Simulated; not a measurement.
# GaSiH3: results and run times by method

GaSiH3 has 5 atoms, and is taken here with a charge of +1 and with spin multiplicity 2. A run at the CCSDT(Q)/cc-pVDZ level (60 basis functions) took 47 s, on 1 thread of an AMD EPYC. Every run below took under a minute.

Neighbour distances: Ga–Si 2.53 Å, Ga–H 1.58 Å, Si–H 1.53 Å. Single points, computed with an electronic-structure code. Hardware for each run: 1 thread of an AMD EPYC.

| Method | Basis | Energy (hartree) | Correlation energy (hartree) | Wall time | Notes |
| --- | --- | --- | --- | --- | --- |
| PBE | cc-pVDZ (60 functions) | −2215.26298 | – | 12 s | unrestricted |
| r²SCAN | cc-pVDZ (60 functions) | −2215.66364 | – | 15 s | unrestricted |
| HF | cc-pVDZ (60 functions) | −2213.53415 | – | 9.5 s | unrestricted |
| B3LYP | cc-pVDZ (60 functions) | −2215.78607 | – | 4.4 s | unrestricted |
| PBE0 | cc-pVDZ (60 functions) | −2215.33277 | – | 3.7 s | unrestricted |
| ωB97M-V | cc-pVDZ (60 functions) | −2215.57701 | – | 13 s | unrestricted |
| B2PLYP | cc-pVDZ (60 functions) | −2215.16395 | – | 5.0 s | 19 frozen orbitals; unrestricted |
| MP2 | 6-31G* (60 functions) | −2213.55289 | −0.29190 | 4.9 s | 14 frozen orbitals; restricted open-shell |
| RPA@PBE | cc-pVDZ (60 functions) | −2213.78874 | −0.28937 | 20 s | 19 frozen orbitals; unrestricted |
| SC-NEVPT2(9,7) | STO-3G (30 functions) | −2188.14294 | – | 13 s | frozen core; restricted open-shell |
| CCSD(T) | cc-pVDZ (60 functions) | −2213.69661 | −0.16246 | 12 s | 19 frozen orbitals; unrestricted |
| CCSDT(Q) | cc-pVDZ (60 functions) | −2213.69785 | −0.16370 | 47 s | 19 frozen orbitals; unrestricted |

No ratio to PBE/cc-pVDZ is drawn for the higher levels, because of different settings or searches for a lower state. CCSDT(Q)/cc-pVDZ lies 1.24 millihartree below CCSD(T)/cc-pVDZ.

The CCSDT(Q)/cc-pVDZ run was launched with `dft run in.yaml --threads 1 --pin off --events-out ev --progress --plain --max-ram 2393MiB`.

Times are wall-clock times, each measured once on a host shared with other jobs, which makes it rough. The times of the program are those of a development build of December 2026. Unless noted, its times include a search for a lower state from other starts. The results hold for the settings shown, and need not be converged.
